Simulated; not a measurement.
# The cost of calculations on MoAu2

The system is a crystal of composition MoAu2. A relaxation of cell and atoms at the r²SCAN level (3 atoms, 12×12×16 k mesh) took 2.7 min, on 1 thread of an Arm Neoverse V1. Every run below took under five minutes.

Starting cell: 3 atoms, space group P6/mmm, edges of 4.588, 4.588 and 2.701 Å, angles of 90°, 90° and 120°, 16.41 Å³ per atom. Relaxation of cell and atoms, run with an electronic-structure code. Settings: plane waves to 500 eV with PAW; a 12×12×16 k mesh; no spin polarisation. r²SCAN took 2.7 min on 1 thread of an Arm Neoverse V1. Result: relaxed volume 16.68 Å³/atom, no gap.

Starting cell: 3 atoms, space group P6/mmm, edges of 4.549, 4.549 and 2.685 Å, angles of 90°, 90° and 120°, 16.04 Å³ per atom. Relaxation of cell and atoms, computed with an electronic-structure code. Settings: plane waves to 420 eV with PAW; a 12×12×16 k mesh; no spin polarisation. PBEsol took 2.0 min on 1 thread of an Arm Neoverse N1. Result: relaxed volume 16.33 Å³/atom, no gap.

The r²SCAN run was launched with `dft run input.yaml --threads 1 --pin off --max-ram 2560MiB --backend cpu --events-out ev --progress --plain --runs-dir out`.

Each time is the wall time of a single run on a shared host, where other jobs can slow it. The times of the program are those of a development build of December 2026. Results belong to these settings; their convergence is not shown here.
